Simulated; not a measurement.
# How long does CCSD(T) take for CH8OSi2?

CH8OSi2 (SMILES C[SiH2][SiH2]O) has 12 atoms, and is taken here as neutral and with spin multiplicity 1. A run at the CCSD(T)/def2-TZVPP level (258 basis functions) took 2.1 min, on 4 threads of an Arm Neoverse V1. Every run below took under five minutes.

Neighbour distances include: Si–Si 2.35 Å, Si–O 1.66 Å, Si–C 1.88 Å, Si–H 1.49 Å. Single points, computed with an electronic-structure code. Each run used 4 threads of an Arm Neoverse V1.

| Method | Basis | Energy (hartree) | Correlation energy (hartree) | HOMO–LUMO gap (eV) | Dipole (D) | Wall time | Notes |
| --- | --- | --- | --- | --- | --- | --- | --- |
| LDA | def2-TZVPP (258 functions) | −693.95244 | – | 5.04 | – | 1.3 s |  |
| revPBE-D4 | def2-TZVPP (258 functions) | −697.10495 | – | 5.23 | – | 2.1 s |  |
| B97M-V | def2-TZVPP (258 functions) | −697.07314 | – | 5.67 | – | 8.5 s |  |
| r²SCAN-D4 | def2-TZVPP (258 functions) | −697.12649 | – | 5.80 | 1.24 | 4.6 s | also forces |
| HSE06-D4 | def2-TZVPP (258 functions) | −696.85015 | – | 6.46 | – | 3.3 s |  |
| PBE0-D4 | def2-TZVPP (258 functions) | −696.87042 | – | 7.23 | – | 2.9 s |  |
| r²SCAN0-D4 | def2-TZVPP (258 functions) | −697.10643 | – | 7.62 | – | 4.8 s |  |
| PBE-QIDH | def2-TZVPP (258 functions) | −696.67953 | – | – | – | 5.5 s | 12 frozen orbitals |
| MP2 | def2-QZVPP (494 functions) | −696.12333 | −0.72394 | – | – | 22 s | 12 frozen orbitals |
| RPA@PBE | def2-TZVPP (258 functions) | −696.50076 | −1.18051 | – | – | 6.0 s | 12 frozen orbitals |
| CCSD(T) | def2-TZVPP (258 functions) | −696.12906 | −0.75365 | – | – | 2.1 min | 12 frozen orbitals |

On like hardware and at like settings, PBE-QIDH/def2-TZVPP took about 4.2 times as long as LDA/def2-TZVPP, RPA@PBE/def2-TZVPP about 4.6 times and CCSD(T)/def2-TZVPP about 99 times. No ratio to LDA/def2-TZVPP is drawn for r²SCAN-D4/def2-TZVPP or MP2/def2-QZVPP, since the runs differ in settings.

The CCSD(T)/def2-TZVPP run was launched with `dft run in.yaml --threads 4 --pin off --events-out ev --progress --plain --max-ram 10444MiB`.

Times are wall-clock times, each measured once on a host shared with other jobs, which makes it rough. The program was a development build of December 2026, and later builds may differ in speed. Unless noted, its times include a search for a lower state from other starts. Results belong to these settings; their convergence is not shown here.
